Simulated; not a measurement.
# Ta23HO60: results and run times by method

The system is a supercell of composition Ta23HO60. A run at the HSE06 level (84 atoms, 1×1×1 k mesh) needed 2.4 min, on 8 threads of an Intel Xeon 6975P-C (Granite Rapids), building on an earlier run.

Cell: 84 atoms, edges of 13.272, 13.272 and 10.709 Å, angles of 90°, 90° and 50.9°, 17.42 Å³ per atom. Single points with forces, run with an electronic-structure code. Settings: a 1×1×1 k mesh; no spin polarisation. Each one ran with 8 threads of an Intel Xeon 6975P-C (Granite Rapids).

| Method | Basis | Gap (eV) | Largest force (eV/Å) | Wall time | Notes |
| --- | --- | --- | --- | --- | --- |
| PBEsol | PAW (an earlier set), 420 eV | 0.34 | 0.026 | 3.7 s | started from an earlier run |
| r²SCAN | PAW (an earlier set), 500 eV | 0.72 | 0.582 | 24 s |  |
| HSE06 | PAW (an earlier set), 420 eV | 2.26 | 1.833 | 2.4 min | started from an earlier run; also populations and analysis of states |

No ratio to PBEsol is drawn for r²SCAN or HSE06, since the runs differ in settings. The gap is 1.92 eV wider with HSE06 than with PBEsol.

The HSE06 run was launched with `dft run input.yaml --threads 8 --pin off --max-ram 19783MiB --backend cpu --events-out ev --progress --plain --runs-dir out`.

Each time is the wall time of a single run on a host shared with other jobs, which makes it rough. The program was a development build of December 2026, and later builds may differ in speed. Gaps lie between the cell's highest filled and lowest empty level on the k mesh. Results belong to these settings; their convergence is not shown here.
